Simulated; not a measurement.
# What r²SCAN and PBE0 cost for C3H4O3Sn

C3H4O3Sn (SMILES [OH][Sn-]1[O]C=CC=[O+]1) has 11 atoms, and is taken here as neutral and with spin multiplicity 3, which need not be its ground state. A run at the PBE0/def2-SVPD level (193 basis functions) needed 35 s, on 2 threads of an Arm Neoverse N1.

Neighbour distances include: Sn–O 2.01 to 2.20 Å, C–O 1.26 Å, C–C 1.40 Å, O–H 0.96 Å. Single point, run with an electronic-structure code. Settings: def2-SVPD (193 functions); unrestricted; core potential. PBE0 took 35 s on 2 threads of an Arm Neoverse N1. Result: energy −556.04193 hartree.

Another geometry was used too. Neighbour distances include: Sn–O 2.03 to 2.35 Å, C–O 1.26 Å, C–C 1.39 Å, O–H 0.96 Å. Single point, run with an electronic-structure code. Settings: def2-SVP (130 functions); unrestricted; no search from other starts; core potential. r²SCAN-D4 took 11 s on 2 threads of an Arm Neoverse N1. Result: energy −556.27803 hartree.

The PBE0/def2-SVPD run was launched with `dft run input.yaml --threads 2 --pin off --max-ram 6090MiB --events-out events.jsonl --progress --plain --runs-dir runs`.

Each time is the wall time of a single run on a shared host, where other jobs can slow it. The times of the program are those of a development build of December 2026. Unless noted, its times include a search for a lower state from other starts. Results belong to these settings; their convergence is not shown here.
